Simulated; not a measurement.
# C6H5N3: results and run times by method

C6H5N3 (SMILES c1ccc2n[nH]nc2c1) has 14 atoms, and is taken here as neutral and with spin multiplicity 1. A run at the CCSD(T)/def2-TZVPP level (349 basis functions) took 27 s, on one NVIDIA H100 GPU and 2 threads of an AMD EPYC 7R13 (Zen 3). Every run below took under a minute.

Neighbour distances include: N–N 1.31 Å, C–N 1.34 Å, C–C 1.37 to 1.42 Å, N–H 1.01 Å. Single points, computed with an electronic-structure code. Hardware for each run: one NVIDIA H100 GPU and 2 threads of an AMD EPYC 7R13 (Zen 3).

| Method | Basis | Energy (hartree) | Correlation energy (hartree) | HOMO–LUMO gap (eV) | Dipole (D) | Wall time | Notes |
| --- | --- | --- | --- | --- | --- | --- | --- |
| LDA | def2-TZVPP (349 functions) | −392.61708 | – | 3.56 | – | 4.1 s |  |
| revPBE-D4 | def2-TZVPP (349 functions) | −395.97238 | – | 3.59 | – | 5.5 s |  |
| B97M-V | def2-TZVPP (349 functions) | −396.01282 | – | 3.85 | – | 8.0 s |  |
| r²SCAN-D4 | def2-TZVPP (349 functions) | −395.80956 | – | 3.82 | 0.05 | 6.0 s | also forces |
| BHLYP-D4 | def2-TZVPP (349 functions) | −395.79093 | – | 7.04 | – | 4.8 s |  |
| HSE06-D4 | def2-TZVPP (349 functions) | −395.55615 | – | 4.57 | – | 6.5 s |  |
| PBE0-D4 | def2-TZVPP (349 functions) | −395.57732 | – | 5.33 | – | 6.5 s |  |
| PBE-QIDH | def2-TZVPP (349 functions) | −395.49283 | – | – | – | 8.0 s | 9 frozen orbitals |
| MP2 | def2-QZVPP (663 functions) | −395.22084 | −1.64322 | – | – | 10 s | 9 frozen orbitals |
| RPA@PBE | def2-TZVPP (349 functions) | −395.83240 | −2.35027 | – | – | 8.5 s | 9 frozen orbitals |
| CCSD(T) | def2-TZVPP (349 functions) | −395.19006 | −1.62881 | – | – | 27 s | 9 frozen orbitals |

No ratio to LDA/def2-TZVPP is drawn for the higher levels, because of different settings or a GPU on a shared host.

The CCSD(T)/def2-TZVPP run was launched with `dft run in.yaml --threads 2 --pin off --events-out ev --progress --plain --max-ram 32768MiB --backend cuda --devices 0, --max-vram 18GiB`.

Times are wall-clock times, each measured once on a shared host, where other jobs can slow it. Other jobs may have used the GPU too. The times of the program are those of a development build of December 2026. Unless noted, its times include a search for a lower state from other starts. The results hold for the settings shown, and need not be converged.
